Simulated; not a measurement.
# How long does PBE0 take for BSiHO?

BSiHO (SMILES [O]B[Si]) has 4 atoms, and is taken here as neutral and with spin multiplicity 3, which need not be its ground state. A geometry optimisation at the PBE0/def2-TZVP level (105 basis functions) took 31 s, on 1 thread of an Arm Neoverse V2.

Neighbour distances: B–Si 2.12 Å, B–O 1.23 Å, B–H 1.17 Å. Single points, run with an electronic-structure code. Settings: unrestricted. Hardware for each run: 1 thread of an AMD EPYC (Zen 3).

| Method | Basis | Energy (hartree) | Wall time | Notes |
| --- | --- | --- | --- | --- |
| r²SCAN-D4 | def2-SVP (51 functions) | −389.83639 | 4.8 s | no search from other starts |
| HF | STO-3G (20 functions) | −384.31447 | 1.5 s |  |

No ratio is drawn from the two times, since the runs differ in settings.

Neighbour distances at the start: B–Si 2.12 Å, B–O 1.23 Å, B–H 1.17 Å. Geometry optimisation, run with an electronic-structure code. Settings: def2-TZVP (105 functions); unrestricted. PBE0 took 31 s on 1 thread of an Arm Neoverse V2. Result: energy −389.91614 hartree, dipole 1.39 D.

The PBE0/def2-TZVP run was launched with `dft run in.yaml --threads 1 --pin off --events-out ev --progress --plain --max-ram 2176MiB`.

Times are wall-clock times, each measured once on a host shared with other jobs, which makes it rough. The program was a development build of December 2026, and later builds may differ in speed. Unless noted, its times include a search for a lower state from other starts. The results hold for the settings shown, and need not be converged.
